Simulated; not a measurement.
# LaNiSnH2 at 2 levels of theory: results, times and hardware

The system is a crystal of composition LaNiSnH2. A run at the r²SCAN level (10 atoms, 9×9×4 k mesh) finished in 2.0 min, on 2 threads of an Intel Xeon at 2.5 GHz (Skylake/Cascade Lake).

Cell: 10 atoms, space group P6_3/mmc, edges of 4.446, 4.446 and 8.679 Å, angles of 90°, 90° and 120°, 14.86 Å³ per atom. Single points with forces, stress, Bader charges and fields on a grid, computed with an electronic-structure code. Settings: plane waves to 500 eV with PAW; a 9×9×4 k mesh; no spin polarisation. Each one ran with 2 threads of an Intel Xeon at 2.5 GHz (Skylake/Cascade Lake).

| Method | Gap (eV) | Pressure (GPa) | Largest force (eV/Å) | Wall time |
| --- | --- | --- | --- | --- |
| PBE | none | 0.2 | 0.031 | 2.0 min |
| r²SCAN | none | −0.9 | 0.223 | 2.0 min |

No cost ratio is given, since the runs differ in settings.

The r²SCAN run was launched with `dft run input.yaml --threads 2 --pin off --max-ram 4096MiB --backend cpu --events-out ev --progress --plain --runs-dir out`.

Each time is the wall time of a single run on a host shared with other jobs, which makes it rough. The program was a development build of December 2026, and later builds may differ in speed. Results belong to these settings; their convergence is not shown here.
